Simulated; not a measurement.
What HF and r²SCAN cost for AgZnSiH3S

AgZnSiH3S has 7 atoms, and is taken here as neutral and with spin multiplicity 1. A run at the r²SCAN-D4/def2-SVP level (113 basis functions) needed 3.3 s, on 2 threads of an Arm Neoverse V1.

Neighbour distances include: Ag–Zn 2.50 Å, Ag–Si 2.42 Å, Si–S 2.17 Å, Ag–H 1.58 Å. Single points, run with an electronic-structure code. Each run used 2 threads of an Arm Neoverse V1.

Method     Basis                     Energy (hartree)  Wall time  Notes
r²SCAN-D4  def2-SVP (113 functions)  −2615.33305       3.3 s      no search from other starts; core potential
HF         STO-3G (66 functions)     −7584.30830       4.2 s

No ratio is drawn from the two times, since the runs differ in settings.

The r²SCAN-D4/def2-SVP run was launched with:
    dft run input.yaml --threads 2 --pin off --max-ram 4350MiB --events-out events.jsonl --progress --plain --runs-dir runs

Times are wall-clock times, each measured once on a shared host, where other jobs can slow it. The times of the program are those of a development build of December 2026. Unless noted, its times include a search for a lower state from other starts. Results belong to these settings; their convergence is not shown here.
